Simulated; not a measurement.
# How long does HSE06 take for AlSi48C47?

The system is a supercell of composition AlSi48C47 with a charge of +1 per cell. A run at the HSE06 level (96 atoms, 1×1×1 shifted k mesh) needed 9.7 min, on 8 threads of an Arm Neoverse V1, building on an earlier run. Every run below took under ten minutes.

Cell: 96 atoms, edges of 10.718, 10.718 and 10.129 Å, angles of 90°, 90° and 120°, 10.50 Å³ per atom. Single points with forces, computed with an electronic-structure code. Settings: spin-polarised; total moment held. Each run used 8 threads of an Arm Neoverse V1.
- PBE (plane waves to 420 eV with PAW (an earlier set); 2×2×2 shifted mesh; started from an earlier run; also populations, field gradients and analysis of states): 2.5 min; gap 0.35 eV, largest force 0.067 eV/Å, net moment 2.00 μB
- r²SCAN (plane waves to 500 eV with PAW (an earlier set); 1×1×1 shifted mesh): 64 s; gap 0.60 eV, largest force 0.223 eV/Å, net moment 2.00 μB
- HSE06 (plane waves to 420 eV with PAW (an earlier set); 1×1×1 shifted mesh; started from an earlier run; also populations, field gradients and analysis of states): 9.7 min; largest force 0.150 eV/Å

No ratio to PBE is drawn for r²SCAN or HSE06, since the runs differ in settings. At one k point in this cell, the results of HSE06 may be off.

The HSE06 run was launched with `dft run input.yaml --threads 8 --pin off --max-ram 19783MiB --backend cpu --events-out ev --progress --plain --runs-dir out`.

Times are wall-clock times, each measured once on a host shared with other jobs, which makes it rough. The times of the program are those of a development build of December 2026. With spin, its times can include a search for a lower state. Gaps lie between the cell's highest filled and lowest empty level on the k mesh. The results hold for the settings shown, and need not be converged.
